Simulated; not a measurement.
# The cost of calculations on C2H6FNSi

C2H6FNSi (SMILES C=N[SiH2]CF) has 11 atoms, and is taken here as neutral and with spin multiplicity 1. A run at the CCSD(T)/def2-TZVPP level (250 basis functions) took 2.5 min, on 4 threads of an Arm Neoverse V2. Every run below took under five minutes.

Neighbour distances include: Si–N 1.74 Å, Si–C 1.89 Å, C–F 1.39 Å, C–N 1.26 Å. Single points, run with an electronic-structure code. Hardware for each run: 4 threads of an Arm Neoverse V2.

| Method | Basis | Energy (hartree) | Correlation energy (hartree) | HOMO–LUMO gap (eV) | Dipole (D) | Wall time | Notes |
| --- | --- | --- | --- | --- | --- | --- | --- |
| LDA | def2-TZVPP (250 functions) | −520.99678 | – | 3.56 | – | 1.1 s |  |
| revPBE-D4 | def2-TZVPP (250 functions) | −523.88254 | – | 3.76 | – | 1.8 s |  |
| B97M-V | def2-TZVPP (250 functions) | −523.87504 | – | 4.46 | – | 8.5 s |  |
| r²SCAN-D4 | def2-TZVPP (250 functions) | −523.84667 | – | 4.21 | 1.06 | 4.3 s | also forces |
| HSE06-D4 | def2-TZVPP (250 functions) | −523.60042 | – | 5.45 | – | 2.9 s |  |
| PBE0-D4 | def2-TZVPP (250 functions) | −523.61900 | – | 6.24 | – | 2.4 s |  |
| r²SCAN0-D4 | def2-TZVPP (250 functions) | −523.81284 | – | 6.56 | – | 4.2 s |  |
| B2PLYP | def2-TZVPP (250 functions) | −523.70598 | – | – | – | 5.0 s | 9 frozen orbitals |
| MP2 | def2-QZVPP (478 functions) | −523.13027 | −0.96796 | – | – | 21 s | 9 frozen orbitals |
| RPA@PBE | def2-TZVPP (250 functions) | −523.55456 | −1.47451 | – | – | 4.8 s | 9 frozen orbitals |
| CCSD(T) | def2-TZVPP (250 functions) | −523.11841 | −0.97593 | – | – | 2.5 min | 9 frozen orbitals |

At the same numerical settings on the same kind of machine, B2PLYP/def2-TZVPP took about 4.5 times as long as LDA/def2-TZVPP, RPA@PBE/def2-TZVPP about 4.3 times and CCSD(T)/def2-TZVPP about 140 times. No ratio to LDA/def2-TZVPP is drawn for r²SCAN-D4/def2-TZVPP or MP2/def2-QZVPP, since the runs differ in settings.

The CCSD(T)/def2-TZVPP run was launched with `dft run in.yaml --threads 4 --pin off --events-out ev --progress --plain --max-ram 10444MiB`.

Each time is the wall time of a single run on a shared host, where other jobs can slow it. The program was a development build of December 2026, and later builds may differ in speed. Unless noted, its times include a search for a lower state from other starts. Results belong to these settings; their convergence is not shown here.
